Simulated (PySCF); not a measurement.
# How long does B3LYP take for W3?

W3 has 3 atoms, and is taken here with a charge of +1 and with spin multiplicity 4, which need not be its ground state. A run at the B3LYP level (96 basis functions) needed 5.6 s in PySCF, on 2 threads of an Arm Neoverse V2, building on an earlier run. Every run below took under five minutes.

Neighbour distances: W–W 2.32 Å. Single points with forces, run with PySCF 2.14.0. Settings: W def2-SVP with ECP60 (96 functions); unrestricted; density fitting; started from an earlier run. Each run used 2 threads of an Arm Neoverse V2.
- M06-L: 45 s; energy −200.79774 hartree
- TPSS: 1.7 min; energy −200.72428 hartree
- B3LYP: 5.6 s; energy −200.74266 hartree
- CAM-B3LYP: 8.2 s; energy −200.45703 hartree

No ratio to M06-L is drawn for B3LYP or CAM-B3LYP, because of a start from an earlier run. ⟨S²⟩ of the unrestricted determinant reaches 6.59, against 3.75 for a pure spin state.

The B3LYP run was launched with `OMP_NUM_THREADS=2 python run.py`.

Each time is the wall time of a single run on a shared host, where other jobs can slow it. The results hold for the settings shown, and need not be converged.
